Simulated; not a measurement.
# CH5As: results and run times by method

CH5As has 7 atoms, and is taken here with a charge of −1 and with spin multiplicity 2. A run at the CCSD(T)/def2-TZVPD level (136 basis functions) took 41 s, on 4 threads of an Arm Neoverse V1, building on an earlier run. Every run below took under a minute.

Neighbour distances: C–As 1.97 Å, As–H 1.52 Å, C–H 1.09 Å. Single points, computed with an electronic-structure code. Settings: def2-TZVPD (136 functions); unrestricted. Hardware for each run: 4 threads of an Arm Neoverse V1.
- PBE-D4 (no search from other starts; started from an earlier run): 2.0 s; energy −2276.55688 hartree
- r²SCAN-D4 (no search from other starts; started from an earlier run): 4.2 s; energy −2276.91366 hartree
- PBE0-D4: 3.5 s; energy −2276.62815 hartree
- CCSD(T) (10 frozen orbitals; no search from other starts; started from an earlier run): 41 s; energy −2275.43201 hartree, correlation energy −0.51616 hartree

No ratio to PBE-D4 is drawn for r²SCAN-D4, PBE0-D4 or CCSD(T), because of different settings or a start from an earlier run. The highest filled level lies above zero in at least one run, where the extra charge is then held only by the finite basis.

The CCSD(T) run was launched with `dft run in.yaml --threads 4 --pin off --events-out ev --progress --plain --max-ram 3916MiB`.

Each time is the wall time of a single run on a host shared with other jobs, which makes it rough. The program was a development build of December 2026, and later builds may differ in speed. Unless noted, its times include a search for a lower state from other starts. The results hold for the settings shown, and need not be converged.
